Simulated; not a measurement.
# How long does r²SCAN take for CH2CaMgSi?

CH2CaMgSi has 6 atoms, and is taken here as neutral and with spin multiplicity 1. A run at the r²SCAN-D4/def2-SVP level (84 basis functions) finished in 2.5 s, on 1 thread of an Intel Xeon Platinum 8375C (Ice Lake).

Neighbour distances include: Ca–Si 2.80 Å, Ca–C 2.33 Å, Mg–Si 2.77 Å, Si–C 1.75 Å. Single points, computed with an electronic-structure code. Each one ran with 1 thread of an Intel Xeon Platinum 8375C (Ice Lake).
- r²SCAN-D4 (def2-SVP, 84 functions; no search from other starts): 2.5 s; energy −1205.96627 hartree
- HF (STO-3G, 38 functions): 0.36 s; energy −1191.01816 hartree

No cost ratio is given, since the runs differ in settings.

The r²SCAN-D4/def2-SVP run was launched with `dft run input.yaml --threads 1 --pin off --max-ram 2610MiB --events-out events.jsonl --progress --plain --runs-dir runs`.

Times are wall-clock times, each measured once on a shared host, where other jobs can slow it. The program was a development build of December 2026, and later builds may differ in speed. Unless noted, its times include a search for a lower state from other starts. The results hold for the settings shown, and need not be converged.
